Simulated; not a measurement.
# How long does CCSD(T) take for PH2SeS?

PH2SeS (SMILES SP[Se]) has 5 atoms, and is taken here as neutral and with spin multiplicity 2. A run at the CCSD(T)/def2-SVP level (78 basis functions) needed 14 s, on 1 thread of an Intel Xeon 6975P-C (Granite Rapids). Every run below took under a minute.

Neighbour distances: P–Se 2.14 Å, P–S 2.13 Å, S–H 1.35 Å, P–H 1.42 Å. Single points, run with an electronic-structure code. Settings: unrestricted. Each one ran with 1 thread of an Intel Xeon 6975P-C (Granite Rapids).

| Method | Basis | Energy (hartree) | Correlation energy (hartree) | Dipole (D) | Wall time | Notes |
| --- | --- | --- | --- | --- | --- | --- |
| PBE0 | def2-TZVPD (164 functions) | −3141.78192 | – | 1.11 | 23 s | also forces |
| MP2 | def2-TZVPP (160 functions) | −3139.88936 | −0.57484 | – | 15 s | 19 frozen orbitals |
| CCSD(T) | def2-SVP (78 functions) | −3139.26454 | −0.51297 | – | 14 s | 19 frozen orbitals |

No ratio to PBE0/def2-TZVPD is drawn for MP2/def2-TZVPP or CCSD(T)/def2-SVP, since the runs differ in settings.

Another geometry was used too. Neighbour distances: P–Se 2.16 Å, P–S 2.12 Å, S–H 1.33 Å, P–H 1.40 Å. Single point, computed with an electronic-structure code. Settings: def2-SVP (78 functions); unrestricted; no search from other starts. r²SCAN-D4 took 2.5 s on 1 thread of an Intel Xeon 6975P-C (Granite Rapids). Result: energy −3141.71820 hartree.

The CCSD(T)/def2-SVP run was launched with `dft run input.yaml --threads 1 --pin off --max-ram 2610MiB --events-out events.jsonl --progress --plain --runs-dir runs`.

Each time is the wall time of a single run on a shared host, where other jobs can slow it. The program was a development build of December 2026, and later builds may differ in speed. Unless noted, its times include a search for a lower state from other starts. The results hold for the settings shown, and need not be converged.
